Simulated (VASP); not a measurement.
# What PBEsol and HSE06 cost for Al7Si9C9N7

The system is a periodic cell of composition Al7Si9C9N7. A run at the HSE06 level (96 atoms, 1×1×1 k mesh) took 3.5 min in VASP, on one NVIDIA H100 GPU and 1 MPI rank on an Intel Xeon Platinum 8481C (Sapphire Rapids).

Cell: 96 atoms, space group P1, edges of 9.304, 10.742 and 10.078 Å, angles of 90°, 10.49 Å³ per atom. Single points with forces and stress, computed with VASP 6.6.1. Settings: plane waves to 520 eV with PAW (Al, C, N, Si); no spin polarisation.
- PBEsol (1×1×1 shifted mesh; symmetry off): 26 min with 1 MPI rank on an AMD EPYC 7R13 (Zen 3); gap 2.05 eV, pressure 0.2 GPa, largest force 0.052 eV/Å
- HSE06 (1×1×1 mesh; PRECFOCK = Fast): 3.5 min on one NVIDIA H100 GPU and 1 MPI rank on an Intel Xeon Platinum 8481C (Sapphire Rapids); gap 2.87 eV, pressure −2.0 GPa, largest force 0.314 eV/Å

No cost ratio is given, since the runs differ in hardware and settings. The time of HSE06 includes a first step with PBE, which took 45 s.

Each step of the HSE06 run was launched with `mpirun -np 1 vasp_gam > vasp.out`.

Each time is the wall time of a single run on a shared host, where other jobs can slow it. Other jobs may have used the GPU too. Gaps are read on the k mesh, which can miss the band edges. The results hold for the settings shown, and need not be converged.
